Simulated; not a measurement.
# The cost of calculations on BN2H4Cl

BN2H4Cl (SMILES NNBCl) has 8 atoms, and is taken here as neutral and with spin multiplicity 1. A run at the CCSD(T)/def2-SVP level (80 basis functions) needed 2.5 s, on 2 threads of an Arm Neoverse V2. Every run below took under ten seconds.

Neighbour distances include: B–Cl 1.77 Å, N–N 1.40 Å, B–N 1.39 Å, N–H 1.01 to 1.02 Å. Single points, run with an electronic-structure code. Each one ran with 2 threads of an Arm Neoverse V2.
- MP2 (def2-TZVPP, 191 functions; 8 frozen orbitals): 2.6 s; energy −596.23966 hartree, correlation energy −0.71465 hartree
- CCSD(T) (def2-SVP, 80 functions; 8 frozen orbitals): 2.5 s; energy −595.82508 hartree, correlation energy −0.61374 hartree

No ratio is drawn from the two times, since the runs differ in settings.

Another geometry was used too. Neighbour distances include: B–Cl 1.73 Å, N–N 1.42 Å, B–N 1.38 Å, N–H 1.01 to 1.02 Å. Single point, run with an electronic-structure code. Settings: def2-SVP (80 functions); no search from other starts. r²SCAN-D4 took 1.3 s on 2 threads of an Arm Neoverse V2. Result: energy −596.64853 hartree, HOMO–LUMO gap 5.56 eV.

The CCSD(T)/def2-SVP run was launched with `dft run input.yaml --threads 2 --pin off --max-ram 5220MiB --events-out events.jsonl --progress --plain --runs-dir runs`.

Times are wall-clock times, each measured once on a host shared with other jobs, which makes it rough. The program was a development build of December 2026, and later builds may differ in speed. Unless noted, its times include a search for a lower state from other starts. Results belong to these settings; their convergence is not shown here.
